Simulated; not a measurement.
The cost of calculations on ReO2

ReO2 has 3 atoms, and is taken here as neutral and with spin multiplicity 2. A run at the PBE0-D4/def2-TZVP level (102 basis functions) took 6.0 s, on 2 threads of an Intel Xeon Platinum 8375C (Ice Lake), building on an earlier run.

Neighbour distances: Re–O 1.79 Å, O–O 1.26 Å. Single points, run with an electronic-structure code. Settings: def2-TZVP (102 functions); unrestricted; no search from other starts; core potential; started from an earlier run. Each run used 2 threads of an Intel Xeon Platinum 8375C (Ice Lake).

Method      Energy (hartree)  Dipole (D)  Wall time  Notes
PBE-D4      −228.47951        2.25        4.3 s      also forces
r²SCAN-D4   −228.53578        –           9.0 s
BHLYP-D4    −228.33630        –           6.5 s
PBE0-D4     −228.38811        –           6.0 s
r²SCANh-D4  −228.49241        –           11 s

No ratio to PBE-D4 is drawn for the higher levels, since the runs differ in settings. ⟨S²⟩ of the unrestricted determinant reaches 2.54, against 0.75 for a pure spin state.

The PBE0-D4 run was launched with:
    dft run in.yaml --threads 2 --pin off --events-out ev --progress --plain --max-ram 4352MiB

Times are wall-clock times, each measured once on a host shared with other jobs, which makes it rough. The times of the program are those of a development build of December 2026. Results belong to these settings; their convergence is not shown here.
